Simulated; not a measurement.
# Timings for C5H9FSe: r²SCAN, CCSD(T) and more

C5H9FSe (SMILES FCC1CCC[Se]1) has 16 atoms, and is taken here as neutral and with spin multiplicity 1. A run at the CCSD(T)/def2-SVP level (161 basis functions) finished in 89 s, on 4 threads of an Arm Neoverse V1. Every run below took under five minutes.

Neighbour distances: C–Se 1.97 Å, C–F 1.38 Å, C–C 1.51 to 1.53 Å, C–H 1.10 Å. Single points, computed with an electronic-structure code. Hardware for each run: 4 threads of an Arm Neoverse V1.

| Method | Basis | Energy (hartree) | Correlation energy (hartree) | Wall time | Notes |
| --- | --- | --- | --- | --- | --- |
| MP2 | def2-TZVPP (360 functions) | −2695.35280 | −1.37900 | 16 s | 15 frozen orbitals |
| CCSD(T) | def2-SVP (161 functions) | −2694.55245 | −1.21500 | 89 s | 15 frozen orbitals |

No cost ratio is given, since the runs differ in settings.

Another geometry was used too. Neighbour distances: C–Se 1.98 to 1.99 Å, C–F 1.37 Å, C–C 1.52 Å, C–H 1.09 to 1.10 Å. Single point, computed with an electronic-structure code. Settings: def2-SVP (161 functions); no search from other starts. r²SCAN-D4 took 3.3 s on 4 threads of an Arm Neoverse V1. Result: energy −2696.66454 hartree.

The CCSD(T)/def2-SVP run was launched with `dft run input.yaml --threads 4 --pin off --max-ram 7830MiB --events-out events.jsonl --progress --plain --runs-dir runs`.

Times are wall-clock times, each measured once on a shared host, where other jobs can slow it. The times of the program are those of a development build of December 2026. Unless noted, its times include a search for a lower state from other starts. Results belong to these settings; their convergence is not shown here.
